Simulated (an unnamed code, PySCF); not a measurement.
# The cost of calculations on C2H8O2SSi

C2H8O2SSi (SMILES CO[Si](C)(O)S) has 14 atoms, and is taken here as neutral and with spin multiplicity 1. An NMR calculation at the PBE0/pcSseg-1 level (156 basis functions) took 31 s in PySCF, on 1 thread of an Arm Neoverse N1.

Neighbour distances at the start include: Si–S 2.16 Å, Si–O 1.63 to 1.68 Å, Si–C 1.83 Å, C–O 1.38 Å. Geometry optimisation, run with the unnamed code. Settings: def2-SVP (132 functions), B3LYP-D4. Result: energy −918.94935 hartree, dipole 1.77 D.

Another geometry was used too. Neighbour distances include: Si–S 2.17 Å, Si–O 1.62 Å, Si–C 1.89 Å, C–O 1.40 Å. NMR calculation with field gradients, computed with PySCF 2.14.0 (with in-house routines). Settings: pcSseg-1 (156 functions); density fitting. PBE0 took 31 s on 1 thread of an Arm Neoverse N1. Result: mean C shielding 159.1 ppm, mean H shielding 29.89 ppm, HOMO–LUMO gap 7.91 eV.

The B3LYP-D4/def2-SVP run was launched with `dft run input.yaml --threads 2 --pin off --max-ram 3072MiB --backend cpu --events-out ev --progress --plain --runs-dir out`.

Times are wall-clock times, each measured once on a shared host, where other jobs can slow it. The results hold for the settings shown, and need not be converged.
